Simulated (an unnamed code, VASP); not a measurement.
# WSe at 4 levels of theory: results, times and hardware

The system is a crystal of composition WSe. A run at the HSE06 level (2 atoms, 6×6×6 k mesh) needed 94 s in the unnamed code, on 1 thread of an Arm Neoverse V1.

Cell: 2 atoms, space group F-43m, edges of 4.015 Å, angles of 60°, 22.88 Å³ per atom. Single points with forces and stress, computed with the unnamed code.

| Method | Basis | k mesh | Gap (eV) | Pressure (GPa) | Net moment (μB) | Wall time | Hardware | Notes |
| --- | --- | --- | --- | --- | --- | --- | --- | --- |
| PBE | PAW, 420 eV | 12×12×12 | none | −1.8 | – | 4.4 s | 1 thread, Intel Xeon at 2.7 GHz | no spin polarisation |
| r²SCAN | PAW, 500 eV | 12×12×12 | none | −4.4 | – | 17 s | 1 thread, Arm Neoverse V1 | no spin polarisation; also fields on a grid |
| HSE06 | PAW, 420 eV | 6×6×6 | none | −2.7 | 1.40 | 94 s | 1 thread, Arm Neoverse V1 | spin-polarised; also populations |

No ratio to PBE is drawn for r²SCAN or HSE06, since the runs differ in hardware and settings.

Starting cell: 2 atoms, space group F-43m, edges of 3.788 Å, angles of 60°, 19.21 Å³ per atom. Relaxations of cell and atoms, computed with VASP 6.6.1. Further output: populations. Settings: a 6×6×6 k mesh; spin-polarised.

| Method | Basis | Relaxed volume (Å³/atom) | Gap (eV) | Net moment (μB) | Notes |
| --- | --- | --- | --- | --- | --- |
| PBE | PAW (Se, W_sv), 600 eV | 22.59 | none | 0.00 |  |
| r²SCAN+U | PAW (Se, W_sv), 550 eV | 28.97 | none | 4.00 | U = 6.2 eV on W |

The HSE06 run was launched with `dft run input.yaml --threads 1 --pin off --max-ram 2560MiB --backend cpu --events-out ev --progress --plain --runs-dir out`.

Each time is the wall time of a single run on a host shared with other jobs, which makes it rough. The unnamed code was a development build of December 2026, and later builds may differ in speed. Some runs may not have reached the lowest state. The results hold for the settings shown, and need not be converged.
